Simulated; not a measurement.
# The cost of calculations on Si2SbHBrF

Si2SbHBrF (SMILES F[Si][SiH]=[Sb][Br]) has 6 atoms, and is taken here as neutral and with spin multiplicity 1. A run at the r²SCAN-D4/def2-SVP level (113 basis functions) finished in 1.4 s, on 2 threads of an Intel Xeon 6975P-C (Granite Rapids). Every run below took under ten seconds.

Neighbour distances include: Sb–Br 2.60 Å, Si–Sb 2.47 Å, Si–Si 2.26 Å, Si–F 1.66 Å. Single points, run with an electronic-structure code. Hardware for each run: 2 threads of an Intel Xeon 6975P-C (Granite Rapids).

| Method | Basis | Energy (hartree) | HOMO–LUMO gap (eV) | Wall time | Notes |
| --- | --- | --- | --- | --- | --- |
| r²SCAN-D4 | def2-SVP (113 functions) | −3493.28388 | 1.32 | 1.4 s | no search from other starts; core potential |
| HF | STO-3G (69 functions) | −9465.83331 | – | 0.66 s |  |

No cost ratio is given, since the runs differ in settings.

The r²SCAN-D4/def2-SVP run was launched with `dft run input.yaml --threads 2 --pin off --max-ram 4350MiB --events-out events.jsonl --progress --plain --runs-dir runs`.

Times are wall-clock times, each measured once on a host shared with other jobs, which makes it rough. The times of the program are those of a development build of December 2026. Unless noted, its times include a search for a lower state from other starts. Results belong to these settings; their convergence is not shown here.
